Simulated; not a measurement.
# BeH at 15 levels of theory: results, times and hardware

BeH has 2 atoms, and is taken here as neutral and with spin multiplicity 2. A run at the full CI/cc-pVQZ level (85 basis functions) took 6.0 s, on 1 thread of an Arm Neoverse V1. Every run below took under a minute.

Neighbour distances: Be–H 1.35 Å. Single points, computed with an electronic-structure code.

| Method | Basis | Energy (hartree) | Correlation energy (hartree) | Wall time | Hardware | Notes |
| --- | --- | --- | --- | --- | --- | --- |
| BLYP | cc-pVQZ (85 functions) | −15.24937 | – | 0.66 s | 1 thread, Arm Neoverse V1 | unrestricted |
| PBE | cc-pVQZ (85 functions) | −15.21767 | – | 0.57 s | 1 thread, Arm Neoverse V1 | unrestricted |
| r²SCAN | cc-pVQZ (85 functions) | −15.24476 | – | 1.2 s | 1 thread, Arm Neoverse V1 | unrestricted |
| HF | cc-pVQZ (85 functions) | −15.15341 | – | 0.15 s | 1 thread, Arm Neoverse V1 | unrestricted |
| B3LYP | cc-pVQZ (85 functions) | −15.26758 | – | 0.66 s | 1 thread, Arm Neoverse V1 | unrestricted |
| PBE0 | cc-pVQZ (85 functions) | −15.22657 | – | 0.60 s | 1 thread, Arm Neoverse V1 | unrestricted |
| ωB97M-V | cc-pVQZ (85 functions) | −15.23751 | – | 2.0 s | 1 thread, Arm Neoverse V1 | unrestricted |
| PBE-QIDH | cc-pVQZ (85 functions) | −15.22264 | – | 0.96 s | 1 thread, Arm Neoverse V1 | 1 frozen orbital; unrestricted |
| MP2 | 6-31++G** (25 functions) | −15.17575 | −0.02663 | 0.09 s | 1 thread, Arm Neoverse V1 | 1 frozen orbital; restricted open-shell; density fitting; also forces |
| RPA@PBE | cc-pVQZ (85 functions) | −15.25458 | −0.10569 | 0.96 s | 1 thread, Arm Neoverse V1 | 1 frozen orbital; unrestricted |
| FIC-NEVPT4(SD)(3,4) | x2c-TZVPPall (33 functions) | −15.19309 | – | 0.36 s | 1 thread, Arm Neoverse V1 | frozen core; restricted open-shell; density fitting |
| CCSD(T) | cc-pVQZ (85 functions) | −15.19816 | −0.04475 | 1.9 s | 1 thread, Arm Neoverse V1 | 1 frozen orbital; unrestricted |
| CCSDT | cc-pVQZ (85 functions) | −15.19837 | −0.04496 | 35 s | 1 thread, Arm Neoverse V1 | 1 frozen orbital; unrestricted |
| CCSDT(Q) | cc-pVTZ-DK (44 functions) | −15.19840 | −0.04388 | 2.2 s | 1 thread, AMD EPYC 9R45 (Zen 5) | 1 frozen orbital; restricted open-shell |
| full CI | cc-pVQZ (85 functions) | −15.19836 | – | 6.0 s | 1 thread, Arm Neoverse V1 | 1 frozen orbital; restricted open-shell |

No ratio to PBE/cc-pVQZ is drawn for the higher levels, because of different hardware or settings or searches for a lower state. CCSDT/cc-pVQZ lies 0.21 millihartree below CCSD(T)/cc-pVQZ.

The full CI/cc-pVQZ run was launched with `dft run in.yaml --threads 1 --pin off --events-out ev --progress --plain --max-ram 2393MiB`.

Times are wall-clock times, each measured once on a shared host, where other jobs can slow it. The program was a development build of December 2026, and later builds may differ in speed. Unless noted, its times include a search for a lower state from other starts. The results hold for the settings shown, and need not be converged.
